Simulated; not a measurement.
# ZrCu14 at 3 levels of theory: results, times and hardware

The system is a supercell of composition ZrCu14. A run at the r²SCAN level (15 atoms, 4×4×4 k mesh) needed 12 s, on 8 threads of an Intel Xeon 6975P-C (Granite Rapids).

Cell: 15 atoms, edges of 6.288 Å, angles of 109.5°, 12.76 Å³ per atom. Single points with forces, run with an electronic-structure code. Settings: a 4×4×4 k mesh; no spin polarisation. Each one ran with 8 threads of an Intel Xeon 6975P-C (Granite Rapids).

| Method | Basis | Gap (eV) | Largest force (eV/Å) | Wall time |
| --- | --- | --- | --- | --- |
| LDA | PAW (an earlier set), 420 eV | none | 0.125 | 7.8 s |
| PBEsol | PAW (an earlier set), 420 eV | none | 0.069 | 6.7 s |
| r²SCAN | PAW (an earlier set), 500 eV | none | 0.091 | 12 s |

No ratio to LDA is drawn for r²SCAN, since the runs differ in settings.

The r²SCAN run was launched with `dft run input.yaml --threads 8 --pin off --max-ram 18841MiB --backend cpu --events-out ev --progress --plain --runs-dir out`.

Times are wall-clock times, each measured once on a host shared with other jobs, which makes it rough. The times of the program are those of a development build of December 2026. The results hold for the settings shown, and need not be converged.
